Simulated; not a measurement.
# How long does r²SCAN take for Mo5Si2?

The system is a crystal of composition Mo5Si2. A run at the r²SCAN level (7 atoms, 8×8×6 k mesh) took 46 s, on 1 thread of an Arm Neoverse V2.

Cell: 7 atoms, space group Cmmm, edges of 4.889, 4.889 and 4.957 Å, angles of 90°, 90° and 118.5°, 14.87 Å³ per atom. Single points with forces and stress, run with an electronic-structure code. Settings: no spin polarisation. Each run used 1 thread of an Arm Neoverse V2.

| Method | Basis | k mesh | Gap (eV) | Pressure (GPa) | Largest force (eV/Å) | Wall time |
| --- | --- | --- | --- | --- | --- | --- |
| PBE | PAW, 420 eV | 6×6×4 | none | 0.1 | 0.130 | 7.6 s |
| r²SCAN | PAW, 500 eV | 8×8×6 | none | −3.3 | 0.119 | 46 s |

No cost ratio is given, since the runs differ in settings.

The r²SCAN run was launched with `dft run input.yaml --threads 1 --pin off --max-ram 2560MiB --backend cpu --events-out ev --progress --plain --runs-dir out`.

Times are wall-clock times, each measured once on a host shared with other jobs, which makes it rough. The times of the program are those of a development build of December 2026. The results hold for the settings shown, and need not be converged.
